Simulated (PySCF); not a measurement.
RaH2O2: results and run times by method

RaH2O2 has 5 atoms, and is taken here as neutral and with spin multiplicity 1. A run at the M06-L level (78 basis functions) needed 2.6 s in PySCF, on 2 threads of an Arm Neoverse V2, building on an earlier run. Every run below took under ten seconds.

Neighbour distances: Ra–O 2.36 Å, O–H 0.96 Å. Single points with forces, run with PySCF 2.14.0. Settings: Ra CRENBL with ECP78, O def2-SVP, H def2-SVP (78 functions); density fitting; started from an earlier run. Hardware for each run: 2 threads of an Arm Neoverse V2.

Method  Energy (hartree)  HOMO–LUMO gap (eV)  Dipole (D)  Wall time
BLYP    −175.62288        2.62                4.29        1.8 s
revPBE  −175.67212        2.68                4.36        1.8 s
M06-L   −175.65273        3.48                4.80        2.6 s
TPSS    −175.70466        2.93                4.48        2.7 s

No ratio to BLYP is drawn for M06-L or TPSS, because of a start from an earlier run.

The M06-L run was launched with:
    OMP_NUM_THREADS=2 python run.py

Times are wall-clock times, each measured once on a host shared with other jobs, which makes it rough. Results belong to these settings; their convergence is not shown here.
